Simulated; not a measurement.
The cost of calculations on CH6O2Sn

CH6O2Sn (SMILES OC[O][SnH3]) has 10 atoms, and is taken here as neutral and with spin multiplicity 1. A run at the CCSD(T)/def2-TZVPP level (227 basis functions) took 83 s, on 4 threads of an Intel Xeon Platinum 8581C (Emerald Rapids). Every run below took under five minutes.

Neighbour distances include: Sn–O 1.97 Å, C–O 1.39 Å, Sn–H 1.70 to 1.71 Å, O–H 0.96 Å. Single points, computed with an electronic-structure code. Settings: core potential. Each run used 4 threads of an Intel Xeon Platinum 8581C (Emerald Rapids).

Method     Basis                       Energy (hartree)  Correlation energy (hartree)  HOMO–LUMO gap (eV)  Dipole (D)  Wall time  Notes
PBE-D4     def2-TZVPP (227 functions)  −406.30528        –                             4.71                2.32        1.5 s      also forces
r²SCAN-D4  def2-TZVPP (227 functions)  −406.50427        –                             5.40                2.44        2.4 s      also forces
B3LYP-D4   def2-TZVPP (227 functions)  −406.61152        –                             6.56                2.55        2.5 s      also forces
PBE0-D4    def2-TZVPP (227 functions)  −406.32059        –                             7.02                –           1.6 s
ωB97X-V    def2-TZVPP (227 functions)  −406.44297        –                             11.30               –           4.0 s
B2PLYP     def2-TZVPP (227 functions)  −406.17476        –                             –                   –           3.2 s      7 frozen orbitals
MP2        def2-QZVPP (433 functions)  −405.75829        −1.24918                      –                   –           13 s       7 frozen orbitals
CCSD(T)    def2-TZVPP (227 functions)  −405.53900        −1.04154                      –                   –           83 s       7 frozen orbitals

On like hardware and at like settings, r²SCAN-D4/def2-TZVPP took about 1.6 times as long as PBE-D4/def2-TZVPP, and B3LYP-D4/def2-TZVPP about 1.7 times. No ratio to PBE-D4/def2-TZVPP is drawn for the other higher levels, since the runs differ in settings.

The CCSD(T)/def2-TZVPP run was launched with:
    dft run in.yaml --threads 4 --pin off --events-out ev --progress --plain --max-ram 10444MiB

Each time is the wall time of a single run on a shared host, where other jobs can slow it. The program was a development build of December 2026, and later builds may differ in speed. Unless noted, its times include a search for a lower state from other starts. Results belong to these settings; their convergence is not shown here.
